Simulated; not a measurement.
# What r²SCAN and CCSD(T) cost for C5H2ClNO

C5H2ClNO (SMILES N#CC1=C(Cl)C1C=O) has 10 atoms, and is taken here as neutral and with spin multiplicity 1. A run at the CCSD(T)/def2-SVP level (126 basis functions) finished in 25 s, on 2 threads of an Intel Xeon at 2.7 GHz.

Neighbour distances include: C–Cl 1.67 Å, C–O 1.20 Å, C–N 1.17 Å, C–C 1.30 to 1.55 Å. Single points, run with an electronic-structure code. Each one ran with 2 threads of an Intel Xeon at 2.7 GHz.
- MP2 (def2-TZVPP, 287 functions; 12 frozen orbitals): 13 s; energy −780.69122 hartree, correlation energy −1.37077 hartree
- CCSD(T) (def2-SVP, 126 functions; 12 frozen orbitals): 25 s; energy −779.97802 hartree, correlation energy −1.18560 hartree

No cost ratio is given, since the runs differ in settings.

Another geometry was used too. Neighbour distances include: C–Cl 1.66 Å, C–O 1.20 Å, C–N 1.15 Å, C–C 1.31 to 1.54 Å. Single point, computed with an electronic-structure code. Settings: def2-SVP (126 functions); no search from other starts. r²SCAN-D4 took 1.9 s on 2 threads of an Intel Xeon at 2.7 GHz. Result: energy −781.19155 hartree.

The CCSD(T)/def2-SVP run was launched with `dft run input.yaml --threads 2 --pin off --max-ram 4350MiB --events-out events.jsonl --progress --plain --runs-dir runs`.

Each time is the wall time of a single run on a shared host, where other jobs can slow it. The times of the program are those of a development build of December 2026. Unless noted, its times include a search for a lower state from other starts. The results hold for the settings shown, and need not be converged.
